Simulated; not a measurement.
# InH2SO at 6 levels of theory: results, times and hardware

InH2SO has 5 atoms, and is taken here as neutral and with spin multiplicity 2. A run at the CCSD(T)/def2-TZVPP level (151 basis functions) needed 4.0 min, on 2 threads of an Arm Neoverse N1. Every run below took under five minutes.

Neighbour distances: In–S 2.52 Å, In–O 2.24 Å, S–O 1.58 Å, In–H 1.69 Å. Single points, run with an electronic-structure code. Settings: def2-TZVPP (151 functions); unrestricted; core potential. Each run used 2 threads of an Arm Neoverse N1.

| Method | Energy (hartree) | Correlation energy (hartree) | Wall time | Notes |
| --- | --- | --- | --- | --- |
| PBE-D4 | −664.51421 | – | 8.0 s |  |
| r²SCAN-D4 | −664.76559 | – | 18 s |  |
| B3LYP-D4 | −664.84568 | – | 11 s |  |
| PBE0-D4 | −664.53565 | – | 10 s |  |
| ωB97M-V | −664.65349 | – | 67 s |  |
| CCSD(T) | −663.50073 | −0.73479 | 4.0 min | 10 frozen orbitals |

No ratio to PBE-D4 is drawn for the higher levels, because of different settings or searches for a lower state.

The CCSD(T) run was launched with `dft run in.yaml --threads 2 --pin off --events-out ev --progress --plain --max-ram 4352MiB`.

Each time is the wall time of a single run on a host shared with other jobs, which makes it rough. The program was a development build of December 2026, and later builds may differ in speed. Unless noted, its times include a search for a lower state from other starts. The results hold for the settings shown, and need not be converged.
